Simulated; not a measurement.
How long does r²SCAN take for La3Se4?

The system is a crystal of composition La3Se4. A relaxation of cell and atoms at the r²SCAN level (14 atoms, 5×5×5 k mesh) needed 1.8 min, on 4 threads of an Intel Xeon Platinum 8375C (Ice Lake).

Starting cell: 14 atoms, space group I-43d, edges of 7.846 Å, angles of 109.5°, 26.56 Å³ per atom. Relaxations of cell and atoms, run with an electronic-structure code. Settings: no spin polarisation.

Method  Basis                         k mesh  Relaxed volume (Å³/atom)  Gap (eV)  Wall time  Hardware
PBE     PAW, 420 eV                   6×6×6   26.91                     none      11 min     1 thread, Intel Xeon at 2.5 GHz (Skylake/Cascade Lake)
r²SCAN  PAW (an earlier set), 500 eV  5×5×5   26.98                     none      1.8 min    4 threads, Intel Xeon Platinum 8375C (Ice Lake)

No ratio is drawn from the two times, since the runs differ in hardware and settings.

The r²SCAN run was launched with:
    dft run input.yaml --threads 4 --pin off --max-ram 10240MiB --backend cpu --events-out ev --progress --plain --runs-dir out

Each time is the wall time of a single run on a host shared with other jobs, which makes it rough. The program was a development build of December 2026, and later builds may differ in speed. Results belong to these settings; their convergence is not shown here.
